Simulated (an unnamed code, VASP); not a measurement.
# LiTlTe2: results and run times by method

The system is a crystal of composition LiTlTe2. A run at the G₀W₀@PBE level (4 atoms, 4×4×2 k mesh) needed 11 min in the unnamed code, on 2 threads of an Arm Neoverse V1.

Cell: 4 atoms, space group P-4m2, edges of 4.598, 4.598 and 6.473 Å, angles of 90°, 34.21 Å³ per atom. Single points, run with the unnamed code. Settings: no spin polarisation.

| Method | Basis | k mesh | Gap (eV) | Pressure (GPa) | Largest force (eV/Å) | Wall time | Hardware | Notes |
| --- | --- | --- | --- | --- | --- | --- | --- | --- |
| PBE | PAW, 420 eV | 6×6×4 | 0.17 | 0.8 | 0.179 | 5.9 s | 2 threads, Arm Neoverse V2 | also forces, stress and bands on a path |
| r²SCAN | PAW, 500 eV | 4×4×4 | 0.39 | 0.1 | 0.002 | 7.5 s | 2 threads, Arm Neoverse V2 | also forces and stress |
| HSE06 | PAW, 420 eV | 4×4×2 | 0.76 | −0.3 | 0.105 | 47 s | 4 threads, Arm Neoverse V1 | also forces, stress, bands on a path and fields on a grid |
| HSE06 | PAW, 420 eV | 4×4×4 | 0.75 | −0.3 | 0.099 | 5.3 min | 2 threads, Arm Neoverse N1 | also forces, stress, bands on a path and fields on a grid |
| PBE0 | PAW, 420 eV | 4×4×4 | 1.36 | −0.5 | 0.125 | 4.9 min | 2 threads, Arm Neoverse N1 | also forces, stress and bands on a path |
| G₀W₀@HSE06 | PAW, 420 eV | 4×4×2 | 0.92 | – | – | 23 min | 2 threads, Arm Neoverse V1 | 514 empty bands; screening to 140 eV; contour deformation |
| G₀W₀@PBE | PAW, 420 eV | 4×4×2 | 0.53 | – | – | 11 min | 2 threads, Arm Neoverse V1 | 514 empty bands; screening to 140 eV; contour deformation |

No ratio to PBE is drawn for the higher levels, since the runs differ in hardware or settings. The 0.92 eV of G₀W₀@HSE06 is a quasiparticle gap; its starting point has 0.76 eV.

The cell is the same as above. Single points, computed with VASP 6.6.1. Settings: no spin polarisation.

| Method | Basis | k mesh | Gap (eV) | Largest force (eV/Å) | Hardware | Notes |
| --- | --- | --- | --- | --- | --- | --- |
| LDA | PAW (Li_sv, Te, Tl_d), 520 eV | 6×6×4 | 0.05 | 0.043 | 1 MPI rank, Intel Xeon | also forces and stress |
| r²SCAN | PAW (Li_sv, Te, Tl_d), 520 eV | 6×6×4 | 0.39 | 0.003 | 1 MPI rank, Intel Xeon | also forces and stress |
| HSE06 | PAW (Li_sv, Te, Tl_d), 520 eV | 4×4×4 | 0.71 | 0.112 | 1 MPI rank, Intel Xeon (Emerald Rapids) | also forces, stress and fields on a grid |
| G₀W₀@PBE | PAW (Li_GW, Te_GW, Tl_d_GW), 500 eV | 4×4×2 | 0.61 | – | 1 MPI rank, AMD EPYC (Zen 5) | 422 bands; screening to 120 eV; PRECFOCK = Fast |

From LDA to r²SCAN the gap goes from 0.05 to 0.39 eV. The 0.61 eV of G₀W₀@PBE is a quasiparticle gap; its starting point has 0.15 eV.

Starting cell: 4 atoms, space group P-4m2, edges of 4.658, 4.658 and 6.462 Å, angles of 90°, 35.06 Å³ per atom. Relaxations of cell and atoms, computed with VASP 6.6.1. Settings: plane waves to 600 eV with PAW (Li_sv, Te, Tl_d); a 6×6×4 k mesh; no spin polarisation.

| Method | Relaxed volume (Å³/atom) | Gap (eV) | Hardware |
| --- | --- | --- | --- |
| PBEsol | 33.10 | 0.11 | 1 MPI rank, Intel Xeon |
| r²SCAN | 34.17 | 0.39 | 1 MPI rank, AMD EPYC (Zen 5) |

The cell relaxes to 34.17 Å³ per atom with r²SCAN, against 33.10 with PBEsol.

The G₀W₀@PBE (unnamed code) run was launched with `dft run input.yaml --threads 2 --pin off --max-ram 3686MiB --backend cpu --events-out ev --progress --plain --runs-dir out`.

Times are wall-clock times, each measured once on a host shared with other jobs, which makes it rough. The unnamed code was a development build of December 2026, and later builds may differ in speed. Gaps are read on the k mesh, which can miss the band edges. Results belong to these settings; their convergence is not shown here.
